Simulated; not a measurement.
# The cost of calculations on OsNHO3

OsNHO3 has 6 atoms, and is taken here with a charge of +1 and with spin multiplicity 2. A run at the PBE0-D4/def2-TZVP level (170 basis functions) took 9.0 s, on 4 threads of an Arm Neoverse V1, building on an earlier run.

Neighbour distances: Os–O 1.70 Å, Os–N 1.71 Å, N–H 1.01 Å. Single points, run with an electronic-structure code. Settings: def2-TZVP (170 functions); unrestricted; no search from other starts; core potential; started from an earlier run. Each one ran with 4 threads of an Arm Neoverse V1.

| Method | Energy (hartree) | Wall time |
| --- | --- | --- |
| PBE-D4 | −371.25900 | 7.0 s |
| r²SCAN-D4 | −371.38172 | 16 s |
| PBE0-D4 | −371.11213 | 9.0 s |

No ratio to PBE-D4 is drawn for r²SCAN-D4 or PBE0-D4, because of a start from an earlier run.

The PBE0-D4 run was launched with `dft run in.yaml --threads 4 --pin off --events-out ev --progress --plain --max-ram 3916MiB`.

Times are wall-clock times, each measured once on a shared host, where other jobs can slow it. The times of the program are those of a development build of December 2026. Results belong to these settings; their convergence is not shown here.
